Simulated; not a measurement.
Ti2VO6 at 2 levels of theory: results, times and hardware

The system is a crystal of composition Ti2VO6. A run at the r²SCAN level (9 atoms, 14×14×8 k mesh) took 15 min, on 4 threads of an Arm Neoverse V1.

Cell: 9 atoms, space group C2/m, edges of 7.278, 7.278 and 4.740 Å, angles of 91.7°, 91.7° and 23.2°, 11.00 Å³ per atom. Single points with forces, stress, bands on a path, DOS, Bader charges, populations and fields on a grid, run with an electronic-structure code. Settings: a 14×14×8 k mesh; spin-polarised. Each run used 4 threads of an Arm Neoverse V1.

Method  Basis        Gap (eV)  Pressure (GPa)  Largest force (eV/Å)  Net moment (μB)  Wall time  Notes
PBE     PAW, 420 eV  none      0.0             0.008                 1.00             3.8 min    started from an earlier run
r²SCAN  PAW, 500 eV  0.35      −4.2            0.406                 1.00             15 min

No cost ratio is given, since the runs differ in settings.

The r²SCAN run was launched with:
    dft run input.yaml --threads 4 --pin off --max-ram 8192MiB --backend cpu --events-out ev --progress --plain --runs-dir out

Each time is the wall time of a single run on a shared host, where other jobs can slow it. The times of the program are those of a development build of December 2026. With spin, its times can include a search for a lower state. Gaps are read on the k mesh, which can miss the band edges. Some runs may not have reached the lowest state. The results hold for the settings shown, and need not be converged.
